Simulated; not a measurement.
# Timings for CH2NSi: PBE, CCSD(T) and more

CH2NSi (SMILES NC#[Si]) has 5 atoms, and is taken here as neutral and with spin multiplicity 2. A run at the CCSD(T)/def2-TZVPP level (132 basis functions) finished in 32 s, on 2 threads of an Arm Neoverse V1. Every run below took under a minute.

Neighbour distances: Si–C 1.69 Å, C–N 1.30 Å, N–H 1.01 Å. Single points, run with an electronic-structure code. Settings: def2-TZVPP (132 functions); unrestricted. Each run used 2 threads of an Arm Neoverse V1.

| Method | Energy (hartree) | Correlation energy (hartree) | Wall time | Notes |
| --- | --- | --- | --- | --- |
| PBE-D4 | −383.23780 | – | 2.6 s |  |
| r²SCAN-D4 | −383.41251 | – | 4.5 s |  |
| B3LYP-D4 | −383.52054 | – | 2.7 s |  |
| PBE0-D4 | −383.26117 | – | 2.7 s |  |
| ωB97M-V | −383.43853 | – | 9.5 s |  |
| CCSD(T) | −382.84811 | −0.49106 | 32 s | 7 frozen orbitals |

No ratio to PBE-D4 is drawn for the higher levels, because of different settings or searches for a lower state.

The CCSD(T) run was launched with `dft run in.yaml --threads 2 --pin off --events-out ev --progress --plain --max-ram 4352MiB`.

Each time is the wall time of a single run on a shared host, where other jobs can slow it. The program was a development build of December 2026, and later builds may differ in speed. Unless noted, its times include a search for a lower state from other starts. The results hold for the settings shown, and need not be converged.
